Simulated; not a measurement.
What PBE and HSE06 cost for LiHf32O64

The system is a supercell of composition LiHf32O64 with a charge of −1 per cell. A run at the HSE06 level (97 atoms, 1×1×1 k mesh) finished in 84 s, on one NVIDIA H100 GPU and 4 threads of an AMD EPYC 7R13 (Zen 3), building on an earlier run.

Cell: 97 atoms, edges of 10.589, 11.438 and 10.203 Å, angles of 90°, 90° and 62.4°, 11.29 Å³ per atom. Single points with forces, run with an electronic-structure code. Settings: spin-polarised; total moment held. Hardware for each run: one NVIDIA H100 GPU and 4 threads of an AMD EPYC 7R13 (Zen 3).

Method  Basis                         k mesh         Gap (eV)  Largest force (eV/Å)  Net moment (μB)  Wall time  Notes
PBE     PAW (an earlier set), 420 eV  2×2×2 shifted  0.38      0.061                 2.00             47 s       started from an earlier run; also populations, field gradients and analysis of states
r²SCAN  PAW (an earlier set), 500 eV  1×1×1          0.77      0.193                 2.00             12 s
HSE06   PAW (an earlier set), 420 eV  1×1×1          1.31      0.296                 2.00             84 s       started from an earlier run; also populations, field gradients and analysis of states

No ratio to PBE is drawn for r²SCAN or HSE06, since the runs differ in settings.

Each time is the wall time of a single run on a shared host, where other jobs can slow it. Other jobs may have used the GPU too. The times of the program are those of a development build of December 2026. With spin, its times can include a search for a lower state. Gaps lie between the cell's highest filled and lowest empty level on the k mesh. Results belong to these settings; their convergence is not shown here.
